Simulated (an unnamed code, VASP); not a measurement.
The cost of calculations on P4

The system is a slab of composition P4. A run at the HSE06 level (4 atoms, 9×9×1 k mesh) finished in 57 s in the unnamed code, on one NVIDIA GB300 GPU and 8 threads of an Arm Neoverse V2.

Cell: 4 atoms, edges of 3.285, 4.433 and 18.000 Å, angles of 90°. Single points with forces, bands on a path and populations, computed with the unnamed code. Settings: a 9×9×1 k mesh; no spin polarisation. Each run used one NVIDIA GB300 GPU and 8 threads of an Arm Neoverse V2.

Method  Basis        Gap (eV)  Largest force (eV/Å)  Wall time  Notes
PBEsol  PAW, 420 eV  0.69      0.006                 3.4 s      also stress
r²SCAN  PAW, 500 eV  0.90      0.247                 3.5 s
HSE06   PAW, 420 eV  1.39      0.232                 57 s

No ratio to PBEsol is drawn for r²SCAN or HSE06, since the runs differ in settings. The gap is 0.70 eV wider with HSE06 than with PBEsol.

Another structure of this composition: 4 atoms, edges of 4.627, 3.292 and 27.820 Å, angles of 90°. Single points with forces and stress, run with VASP 6.6.1. Settings: plane waves to 520 eV with PAW (P); no spin polarisation.

Method  k mesh  Gap (eV)  Largest force (eV/Å)  Notes
PBE     6×8×1   0.93      0.210
r²SCAN  6×8×1   1.12      0.098
HSE06   4×6×1   1.61      0.185                 also fields on a grid

The gap is 0.19 eV wider with r²SCAN than with PBE.

Another structure of this composition, at the start: 4 atoms, edges of 4.627, 3.304 and 27.820 Å, angles of 90°. Relaxations of the atoms and part of the cell, run with the unnamed code. Settings: a 6×8×1 k mesh; no spin polarisation. Each one ran with 4 threads of an Intel Xeon Platinum 8375C (Ice Lake).

Method  Basis        Gap (eV)  Wall time
PBEsol  PAW, 420 eV  0.71      13 s
r²SCAN  PAW, 500 eV  1.09      25 s

No cost ratio is given, since the runs differ in settings.

Starting cell: 4 atoms, edges of 4.627, 3.292 and 27.820 Å, angles of 90°. Relaxation of the atoms and part of the cell, run with the unnamed code. Settings: plane waves to 420 eV with PAW; a 4×6×1 k mesh; no spin polarisation. HSE06 took 6.2 min on 4 threads of an Arm Neoverse V2. Result: gap 1.62 eV.

The HSE06 (unnamed code, relaxation) run was launched with:
    dft run input.yaml --threads 4 --pin off --max-ram 5529MiB --backend cpu --events-out ev --progress --plain --runs-dir out

Times are wall-clock times, each measured once on a host shared with other jobs, which makes it rough. Other jobs may have used the GPU too. The times of the unnamed code are those of a development build of December 2026. Gaps lie between the cell's highest filled and lowest empty level on the k mesh. Results belong to these settings; their convergence is not shown here.
